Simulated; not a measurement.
Timings for C6H3FN2: r²SCAN, CCSD(T) and more

C6H3FN2 (SMILES N#CC1=CC(=CF)C=N1) has 12 atoms, and is taken here as neutral and with spin multiplicity 1. A run at the CCSD(T)/def2-SVP level (141 basis functions) finished in 32 s, on 4 threads of an Arm Neoverse V2. Every run below took under a minute.

Neighbour distances: C–F 1.32 Å, C–N 1.16 to 1.42 Å, C–C 1.35 to 1.47 Å, C–H 1.09 to 1.10 Å. Single points, run with an electronic-structure code. Hardware for each run: 4 threads of an Arm Neoverse V2.

Method   Basis                       Energy (hartree)  Correlation energy (hartree)  Wall time  Notes
MP2      def2-TZVPP (321 functions)  −438.92924        −1.54355                      11 s       9 frozen orbitals
CCSD(T)  def2-SVP (141 functions)    −438.21798        −1.33987                      32 s       9 frozen orbitals

No ratio is drawn from the two times, since the runs differ in settings.

Another geometry was used too. Neighbour distances: C–F 1.32 Å, C–N 1.15 to 1.41 Å, C–C 1.34 to 1.47 Å, C–H 1.07 to 1.08 Å. Single point, computed with an electronic-structure code. Settings: def2-SVP (141 functions); no search from other starts. r²SCAN-D4 took 1.7 s on 4 threads of an Arm Neoverse V2. Result: energy −439.14652 hartree.

The CCSD(T)/def2-SVP run was launched with:
    dft run input.yaml --threads 4 --pin off --max-ram 7830MiB --events-out events.jsonl --progress --plain --runs-dir runs

Times are wall-clock times, each measured once on a host shared with other jobs, which makes it rough. The program was a development build of December 2026, and later builds may differ in speed. Unless noted, its times include a search for a lower state from other starts. Results belong to these settings; their convergence is not shown here.
